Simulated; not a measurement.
# The cost of calculations on B4P5

B4P5 has 9 atoms, and is taken here with a charge of −1 and with spin multiplicity 1. A run at the CCSD(T)/def2-SVPD level (200 basis functions) needed 74 s, on 4 threads of an Arm Neoverse V1, building on an earlier run. Every run below took under five minutes.

Neighbour distances: P–P 2.34 to 2.35 Å, B–P 1.78 to 2.13 Å, B–B 1.59 to 2.04 Å. Single points, run with an electronic-structure code. Settings: no search from other starts; started from an earlier run. Hardware for each run: 4 threads of an Arm Neoverse V1.
- PBE-D4 (def2-TZVPD, 363 functions; also forces): 12 s; energy −1805.44182 hartree, HOMO–LUMO gap 2.23 eV
- r²SCAN-D4 (def2-TZVPD, 363 functions): 19 s; energy −1806.14770 hartree, HOMO–LUMO gap 2.50 eV
- HF (def2-TZVPD, 363 functions): 14 s; energy −1802.46053 hartree, HOMO–LUMO gap 7.77 eV
- PBE0-D4 (def2-TZVPD, 363 functions): 23 s; energy −1805.58199 hartree, HOMO–LUMO gap 3.84 eV
- RPA@PBE (def2-SVPD, 200 functions; 29 frozen orbitals): 7.5 s; energy −1803.27924 hartree, correlation energy −1.56143 hartree
- CCSD(T) (def2-SVPD, 200 functions; 29 frozen orbitals): 74 s; energy −1802.89057 hartree, correlation energy −1.09811 hartree

No ratio to PBE-D4/def2-TZVPD is drawn for the higher levels, since the runs differ in settings.

The CCSD(T)/def2-SVPD run was launched with `dft run in.yaml --threads 4 --pin off --events-out ev --progress --plain --max-ram 4787MiB`.

Each time is the wall time of a single run on a shared host, where other jobs can slow it. The program was a development build of December 2026, and later builds may differ in speed. The results hold for the settings shown, and need not be converged.
